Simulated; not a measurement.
# NaCu4S4: results and run times by method

The system is a crystal of composition NaCu4S4. A relaxation of cell and atoms at the r²SCAN level (9 atoms, 12×12×4 k mesh) finished in 9.8 min, on 1 thread of an Arm Neoverse N1.

Starting cell: 9 atoms, space group P-3m1, edges of 3.793, 3.793 and 12.047 Å, angles of 90°, 90° and 120°, 16.68 Å³ per atom. Relaxations of cell and atoms, computed with an electronic-structure code. Settings: a 12×12×4 k mesh; no spin polarisation.
- PBE (plane waves to 420 eV with PAW; also fields on a grid): 7.0 min on 1 thread of an Arm Neoverse V1; relaxed volume 17.29 Å³/atom, no gap
- r²SCAN (plane waves to 500 eV with PAW): 9.8 min on 1 thread of an Arm Neoverse N1; relaxed volume 16.77 Å³/atom, no gap

No cost ratio is given, since the runs differ in hardware and settings.

The r²SCAN run was launched with `dft run input.yaml --threads 1 --pin off --max-ram 2560MiB --backend cpu --events-out ev --progress --plain --runs-dir out`.

Each time is the wall time of a single run on a host shared with other jobs, which makes it rough. The times of the program are those of a development build of December 2026. Results belong to these settings; their convergence is not shown here.
